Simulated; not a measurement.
How long does CCSD(T) take for CH5BBe?

CH5BBe (SMILES [BeH][BH]C) has 8 atoms, and is taken here as neutral and with spin multiplicity 1. A run at the CCSD(T)/def2-TZVPP level (151 basis functions) needed 45 s, on 1 thread of an AMD EPYC (Zen 3). Every run below took under a minute.

Neighbour distances include: B–C 1.57 Å, Be–B 1.88 Å, C–H 1.11 to 1.12 Å, B–H 1.23 Å. Single points, run with an electronic-structure code. Each one ran with 1 thread of an AMD EPYC (Zen 3).

Method   Basis                       Energy (hartree)  Correlation energy (hartree)  HOMO–LUMO gap (eV)  Dipole (D)  Wall time  Notes
PBE0     def2-TZVPD (141 functions)  −80.54792         –                             4.99                0.88        7.8 s      also forces
CCSD(T)  def2-TZVPP (151 functions)  −80.47748         −0.40581                      –                   –           45 s       2 frozen orbitals

No cost ratio is given, since the runs differ in settings.

Another geometry was used too. Neighbour distances include: B–C 1.59 Å, Be–B 1.82 Å, C–H 1.09 Å, B–H 1.18 Å. Single point, run with an electronic-structure code. Settings: def2-SVP (62 functions); no search from other starts. r²SCAN-D4 took 2.4 s on 1 thread of an AMD EPYC (Zen 3). Result: energy −80.50912 hartree.

The CCSD(T)/def2-TZVPP run was launched with:
    dft run input.yaml --threads 1 --pin off --max-ram 2610MiB --events-out events.jsonl --progress --plain --runs-dir runs

Times are wall-clock times, each measured once on a shared host, where other jobs can slow it. The times of the program are those of a development build of December 2026. Unless noted, its times include a search for a lower state from other starts. The results hold for the settings shown, and need not be converged.
